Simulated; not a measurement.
Ti2Si at 3 levels of theory: results, times and hardware

Ti2Si has 3 atoms, and is taken here with a charge of +1 and with spin multiplicity 2. A run at the PBE0-D4/def2-TZVP level (127 basis functions) finished in 1.7 min, on 4 threads of an Arm Neoverse V2.

Neighbour distances: Ti–Ti 2.24 Å, Ti–Si 2.36 Å. Single points, computed with an electronic-structure code. Settings: def2-TZVP (127 functions); unrestricted. Each one ran with 4 threads of an Arm Neoverse V2.

Method     Energy (hartree)  Wall time  Notes
PBE-D4     −1987.46778       3.5 s      no search from other starts; started from an earlier run
r²SCAN-D4  −1987.94024       18 s       no search from other starts; started from an earlier run
PBE0-D4    −1987.48619       1.7 min

No ratio to PBE-D4 is drawn for r²SCAN-D4 or PBE0-D4, because of different settings or a start from an earlier run. ⟨S²⟩ of the unrestricted determinant reaches 2.30, against 0.75 for a pure spin state.

The PBE0-D4 run was launched with:
    dft run in.yaml --threads 4 --pin off --events-out ev --progress --plain --max-ram 3916MiB

Each time is the wall time of a single run on a host shared with other jobs, which makes it rough. The program was a development build of December 2026, and later builds may differ in speed. Unless noted, its times include a search for a lower state from other starts. Results belong to these settings; their convergence is not shown here.
